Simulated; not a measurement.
C2H10AsB: results and run times by method

C2H10AsB (SMILES C[BH-](C)[AsH3+]) has 14 atoms, and is taken here as neutral and with spin multiplicity 1. A run at the CCSD(T)/def2-TZVPP level (281 basis functions) needed 8.9 min, on 4 threads of an Arm Neoverse N1. Every run below took under ten minutes.

Neighbour distances include: B–As 2.15 Å, B–C 1.61 Å, As–H 1.51 Å, C–H 1.09 to 1.10 Å. Single points, computed with an electronic-structure code. Each one ran with 4 threads of an Arm Neoverse N1.

Method     Basis                       Energy (hartree)  Correlation energy (hartree)  HOMO–LUMO gap (eV)  Dipole (D)  Wall time  Notes
BLYP-D4    def2-TZVPP (281 functions)  −2342.96154       –                             5.95                –           4.5 s
revPBE-D4  def2-TZVPP (281 functions)  −2342.79466       –                             6.04                –           4.1 s
B97M-V     def2-TZVPP (281 functions)  −2342.57966       –                             6.46                –           20 s
r²SCAN-D4  def2-TZVPP (281 functions)  −2342.89676       –                             6.58                3.10        10 s       also forces
HSE06-D4   def2-TZVPP (281 functions)  −2342.56398       –                             7.31                –           7.0 s
PBE0-D4    def2-TZVPP (281 functions)  −2342.57085       –                             8.08                –           7.0 s
ωB97X-V    def2-TZVPP (281 functions)  −2342.74207       –                             12.31               –           17 s
B2PLYP     def2-TZVPP (281 functions)  −2342.48686       –                             –                   –           12 s       12 frozen orbitals
MP2        def2-QZVPP (560 functions)  −2341.59134       −1.08842                      –                   –           59 s       12 frozen orbitals
RPA@PBE    def2-TZVPP (281 functions)  −2341.72347       −1.32434                      –                   –           12 s       12 frozen orbitals
CCSD(T)    def2-TZVPP (281 functions)  −2341.31204       −0.85960                      –                   –           8.9 min    12 frozen orbitals

On like hardware and at like settings, B2PLYP/def2-TZVPP took about 2.7 times as long as BLYP-D4/def2-TZVPP, RPA@PBE/def2-TZVPP about 2.7 times and CCSD(T)/def2-TZVPP about 120 times. No ratio to BLYP-D4/def2-TZVPP is drawn for r²SCAN-D4/def2-TZVPP or MP2/def2-QZVPP, since the runs differ in settings.

The CCSD(T)/def2-TZVPP run was launched with:
    dft run in.yaml --threads 4 --pin off --events-out ev --progress --plain --max-ram 10444MiB

Each time is the wall time of a single run on a shared host, where other jobs can slow it. The times of the program are those of a development build of December 2026. Unless noted, its times include a search for a lower state from other starts. Results belong to these settings; their convergence is not shown here.
